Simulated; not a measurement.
# CH5ClO2Sn: results and run times by method

CH5ClO2Sn (SMILES C[O][SnH]([OH])[Cl]) has 10 atoms, and is taken here as neutral and with spin multiplicity 1. A run at the CCSD(T)/def2-TZVPP level (255 basis functions) took 9.0 s, on one NVIDIA H100 GPU and 2 threads of an AMD EPYC 7R13 (Zen 3). Every run below took under a minute.

Neighbour distances include: Sn–Cl 2.32 Å, Sn–O 1.94 to 1.95 Å, C–O 1.41 Å, Sn–H 1.69 Å. Single points, run with an electronic-structure code. Settings: core potential.

| Method | Basis | Energy (hartree) | Correlation energy (hartree) | HOMO–LUMO gap (eV) | Dipole (D) | Wall time | Hardware | Notes |
| --- | --- | --- | --- | --- | --- | --- | --- | --- |
| PBE-D4 | def2-TZVPP (255 functions) | −865.82461 | – | 4.31 | 1.40 | 5.5 s | 2 threads, AMD EPYC 7R13 (Zen 3) | also forces |
| r²SCAN-D4 | def2-TZVPP (255 functions) | −866.18005 | – | 4.92 | 1.46 | 9.6 s | 2 threads, AMD EPYC 7R13 (Zen 3) | also forces |
| B3LYP-D4 | def2-TZVPP (255 functions) | −866.32799 | – | 6.30 | 1.47 | 11 s | 2 threads, AMD EPYC 7R13 (Zen 3) | also forces |
| PBE0-D4 | def2-TZVPP (255 functions) | −865.87368 | – | 6.88 | – | 7.5 s | 2 threads, AMD EPYC 7R13 (Zen 3) |  |
| ωB97M-V | def2-TZVPP (255 functions) | −866.08454 | – | 11.26 | 1.46 | 21 s | 2 threads, AMD EPYC 7R13 (Zen 3) | also forces |
| B2PLYP | def2-TZVPP (255 functions) | −865.75210 | – | – | – | 13 s | 2 threads, AMD EPYC 7R13 (Zen 3) | 12 frozen orbitals |
| MP2 | def2-QZVPP (473 functions) | −864.99520 | −1.45213 | – | – | 6.0 s | 1 × NVIDIA H100 + 2 threads, AMD EPYC 7R13 (Zen 3) | 12 frozen orbitals |
| CCSD(T) | def2-TZVPP (255 functions) | −864.75445 | −1.23676 | – | – | 9.0 s | 1 × NVIDIA H100 + 2 threads, AMD EPYC 7R13 (Zen 3) | 12 frozen orbitals |

At the same numerical settings on the same kind of machine, ωB97M-V/def2-TZVPP took about 2.2 times as long as r²SCAN-D4/def2-TZVPP. No ratio to r²SCAN-D4/def2-TZVPP is drawn for the other higher levels, because of different hardware or settings or possibly different loads on the hosts. A busy host probably lengthened the run of CCSD(T)/def2-TZVPP.

Neighbour distances at the start include: Sn–Cl 2.27 Å, Sn–O 1.93 to 1.98 Å, C–O 1.40 Å, Sn–H 1.70 Å. Geometry optimisation, computed with an electronic-structure code. Settings: def2-TZVP (210 functions); core potential. PBE0-D4 took 32 s on one NVIDIA H100 GPU and 2 threads of an AMD EPYC 7R13 (Zen 3). Result: energy −865.87074 hartree, dipole 1.48 D.

The CCSD(T)/def2-TZVPP run was launched with `dft run in.yaml --threads 2 --pin off --events-out ev --progress --plain --max-ram 32768MiB --backend cuda --devices 0, --max-vram 18GiB`.

Each time is the wall time of a single run on a shared host, where other jobs can slow it. Other jobs may have used the GPU too. The times of the program are those of a development build of December 2026. Unless noted, its times include a search for a lower state from other starts. The results hold for the settings shown, and need not be converged.
